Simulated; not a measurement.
# PF: results and run times by method

PF has 2 atoms, and is taken here as neutral and with spin multiplicity 1. A run at the CCSD(T)/def2-QZVPP level (127 basis functions) finished in 9.0 s, on 1 thread of an Arm Neoverse V1. Every run below took under five minutes.

Neighbour distances: P–F 1.59 Å. Single points, run with an electronic-structure code.

| Method | Basis | Energy (hartree) | Correlation energy (hartree) | Wall time | Hardware | Notes |
| --- | --- | --- | --- | --- | --- | --- |
| PBE | cc-pVTZ (64 functions) | −440.94190 | – | 2.2 s | 1 thread, AMD EPYC 7R13 (Zen 3) | unrestricted |
| r²SCAN | cc-pVTZ (64 functions) | −441.12662 | – | 4.5 s | 1 thread, AMD EPYC 7R13 (Zen 3) | unrestricted |
| HF | cc-pVTZ (64 functions) | −440.20756 | – | 0.57 s | 1 thread, AMD EPYC 7R13 (Zen 3) | unrestricted |
| B3LYP | cc-pVTZ (64 functions) | −441.21352 | – | 2.3 s | 1 thread, AMD EPYC 7R13 (Zen 3) | unrestricted |
| PBE0 | cc-pVTZ (64 functions) | −440.96849 | – | 2.0 s | 1 thread, AMD EPYC 7R13 (Zen 3) | unrestricted |
| ωB97M-V | cc-pVTZ (64 functions) | −441.14585 | – | 4.3 s | 1 thread, AMD EPYC 7R13 (Zen 3) | unrestricted |
| B2PLYP | cc-pVTZ (64 functions) | −441.02039 | – | 2.3 s | 1 thread, AMD EPYC 7R13 (Zen 3) | 6 frozen orbitals; unrestricted |
| RPA@PBE | cc-pVTZ (64 functions) | −440.75384 | −0.57567 | 3.1 s | 1 thread, AMD EPYC 7R13 (Zen 3) | 6 frozen orbitals; unrestricted |
| FIC-NEVPT4(SD)(12,6) | STO-3G (14 functions) | −434.87898 | – | 0.48 s | 1 thread, Arm Neoverse V2 |  |
| CCSD(T) | cc-pVTZ (64 functions) | −440.55624 | −0.40802 | 1.1 s | 1 thread, AMD EPYC 7R13 (Zen 3) | 6 frozen orbitals |
| CCSD(T) | def2-QZVPP (127 functions) | −440.60674 | −0.43997 | 9.0 s | 1 thread, Arm Neoverse V1 | 6 frozen orbitals |
| full CI | 6-31G (22 functions) | −440.20187 | – | 2.3 min | 1 thread, Arm Neoverse V2 | 6 frozen orbitals |

No ratio to PBE/cc-pVTZ is drawn for the higher levels, because of different hardware or settings or searches for a lower state. ⟨S²⟩ of the unrestricted determinant reaches 1.04, against 0.00 for a pure spin state.

The CCSD(T)/def2-QZVPP run was launched with `dft run in.yaml --threads 1 --pin off --events-out ev --progress --plain --max-ram 2393MiB`.

Times are wall-clock times, each measured once on a host shared with other jobs, which makes it rough. The program was a development build of December 2026, and later builds may differ in speed. Unless noted, its times include a search for a lower state from other starts. The results hold for the settings shown, and need not be converged.
